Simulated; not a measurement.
# The cost of calculations on CH5BFNS

CH5BFNS (SMILES BNC(F)S) has 10 atoms, and is taken here as neutral and with spin multiplicity 1. A run at the CCSD(T)/def2-TZVPP level (236 basis functions) took 93 s, on 4 threads of an Arm Neoverse V2. Every run below took under five minutes.

Neighbour distances include: C–S 1.81 Å, C–F 1.38 Å, C–N 1.42 Å, B–N 1.39 Å. Single points, computed with an electronic-structure code. Each one ran with 4 threads of an Arm Neoverse V2.

| Method | Basis | Energy (hartree) | Correlation energy (hartree) | HOMO–LUMO gap (eV) | Dipole (D) | Wall time | Notes |
| --- | --- | --- | --- | --- | --- | --- | --- |
| PBE-D4 | def2-TZVPP (236 functions) | −618.45237 | – | 4.85 | 2.14 | 1.8 s | also forces |
| r²SCAN-D4 | def2-TZVPP (236 functions) | −618.73417 | – | 5.51 | 2.15 | 3.5 s | also forces |
| PBE0-D4 | def2-TZVPP (236 functions) | −618.49773 | – | 7.13 | – | 2.0 s |  |
| ωB97M-V | def2-TZVPP (236 functions) | −618.77372 | – | 11.25 | 2.10 | 7.5 s | also forces |
| ωB97X-V | def2-TZVPP (236 functions) | −618.74725 | – | 11.69 | – | 5.5 s |  |
| B2PLYP | def2-TZVPP (236 functions) | −618.58775 | – | – | – | 3.8 s | 9 frozen orbitals |
| MP2 | def2-QZVPP (448 functions) | −618.00499 | −0.97973 | – | – | 15 s | 9 frozen orbitals |
| CCSD(T) | def2-TZVPP (236 functions) | −617.98994 | −0.98600 | – | – | 93 s | 9 frozen orbitals |

With matching settings and hardware, r²SCAN-D4/def2-TZVPP took about 1.9 times as long as PBE-D4/def2-TZVPP, and ωB97M-V/def2-TZVPP about 4.2 times. No ratio to PBE-D4/def2-TZVPP is drawn for the other higher levels, since the runs differ in settings.

The CCSD(T)/def2-TZVPP run was launched with `dft run in.yaml --threads 4 --pin off --events-out ev --progress --plain --max-ram 10444MiB`.

Each time is the wall time of a single run on a shared host, where other jobs can slow it. The times of the program are those of a development build of December 2026. Unless noted, its times include a search for a lower state from other starts. The results hold for the settings shown, and need not be converged.
